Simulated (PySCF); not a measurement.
What PBE and B3LYP cost for C14H11FN2O2

C14H11FN2O2 (SMILES O=C(NN=Cc1ccccc1O)c1ccc(F)cc1) has 30 atoms, and is taken here as neutral and with spin multiplicity 1. An NMR calculation at the B3LYP/pcSseg-1 level (378 basis functions) took 3.8 min in PySCF, on 1 thread of an Intel Xeon at 2.3 GHz. Every run below took under ten minutes.

Neighbour distances include: C–F 1.35 Å, C–O 1.21 to 1.34 Å, N–N 1.35 Å, C–N 1.28 to 1.37 Å. NMR calculations, computed with PySCF 2.14.0 (with in-house routines). Settings: pcSseg-1 (378 functions); density fitting. Each run used 1 thread of an Intel Xeon at 2.3 GHz.

Method  Mean C shielding (ppm)  Mean H shielding (ppm)  HOMO–LUMO gap (eV)  Wall time
PBE     46.1                    23.76                   2.78                5.2 min
B3LYP   42.0                    23.93                   4.18                3.8 min
PBE0    47.8                    23.69                   4.55                4.6 min

With matching settings and hardware, B3LYP took about 0.74 times as long as PBE. A ratio under one can come from fewer iterations or a quieter host. No ratio to PBE is drawn for PBE0, because of possibly different loads on the hosts.

Each time is the wall time of a single run on a host shared with other jobs, which makes it rough. Results belong to these settings; their convergence is not shown here.
